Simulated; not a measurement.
# What HF and r²SCAN cost for CH8Al2Si

CH8Al2Si has 12 atoms, and is taken here as neutral and with spin multiplicity 1. A run at the r²SCAN-D4/def2-SVP level (108 basis functions) took 1.2 s, on 2 threads of an Intel Xeon 6975P-C (Granite Rapids). Every run below took under ten seconds.

Neighbour distances include: Al–Si 2.45 to 2.48 Å, Al–Al 2.89 Å, Si–C 1.94 Å, Al–H 1.56 to 1.76 Å. Single points, run with an electronic-structure code. Hardware for each run: 2 threads of an Intel Xeon 6975P-C (Granite Rapids).

| Method | Basis | Energy (hartree) | HOMO–LUMO gap (eV) | Wall time | Notes |
| --- | --- | --- | --- | --- | --- |
| r²SCAN-D4 | def2-SVP (108 functions) | −816.78938 | 1.33 | 1.2 s | no search from other starts |
| HF | STO-3G (40 functions) | −805.55355 | – | 0.14 s |  |

No cost ratio is given, since the runs differ in settings.

The r²SCAN-D4/def2-SVP run was launched with `dft run input.yaml --threads 2 --pin off --max-ram 4350MiB --events-out events.jsonl --progress --plain --runs-dir runs`.

Times are wall-clock times, each measured once on a shared host, where other jobs can slow it. The program was a development build of December 2026, and later builds may differ in speed. Unless noted, its times include a search for a lower state from other starts. Results belong to these settings; their convergence is not shown here.
